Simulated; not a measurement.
# In3SbN2: results and run times by method

The system is a crystal of composition In3SbN2. A run at the r²SCAN level (6 atoms, 12×12×2 k mesh) took 13 s, on 4 threads of an Arm Neoverse V2. Every run below took under five minutes.

Cell: 6 atoms, space group P3m1, edges of 3.448, 3.448 and 12.421 Å, angles of 90°, 90° and 120°, 21.31 Å³ per atom. Single points with forces, stress, bands on a path and fields on a grid, computed with an electronic-structure code. Settings: a 12×12×2 k mesh; no spin polarisation. Each one ran with 4 threads of an Arm Neoverse V2.

| Method | Basis | Gap (eV) | Pressure (GPa) | Largest force (eV/Å) | Wall time |
| --- | --- | --- | --- | --- | --- |
| PBE | PAW, 420 eV | none | 2.4 | 0.299 | 9.2 s |
| r²SCAN | PAW, 500 eV | none | 0.0 | 0.002 | 13 s |

No ratio is drawn from the two times, since the runs differ in settings.

Starting cell: 6 atoms, space group P3m1, edges of 3.491, 3.491 and 12.249 Å, angles of 90°, 90° and 120°, 21.55 Å³ per atom. Relaxation of cell and atoms, computed with an electronic-structure code. Further output: fields on a grid. Settings: plane waves to 500 eV with PAW; a 12×12×2 k mesh; no spin polarisation. r²SCAN took 71 s on 4 threads of an Arm Neoverse V2. Result: relaxed volume 21.31 Å³/atom, no gap.

The r²SCAN (single point) run was launched with `dft run input.yaml --threads 4 --pin off --max-ram 6451MiB --backend cpu --events-out ev --progress --plain --runs-dir out`.

Times are wall-clock times, each measured once on a host shared with other jobs, which makes it rough. The times of the program are those of a development build of December 2026. Results belong to these settings; their convergence is not shown here.
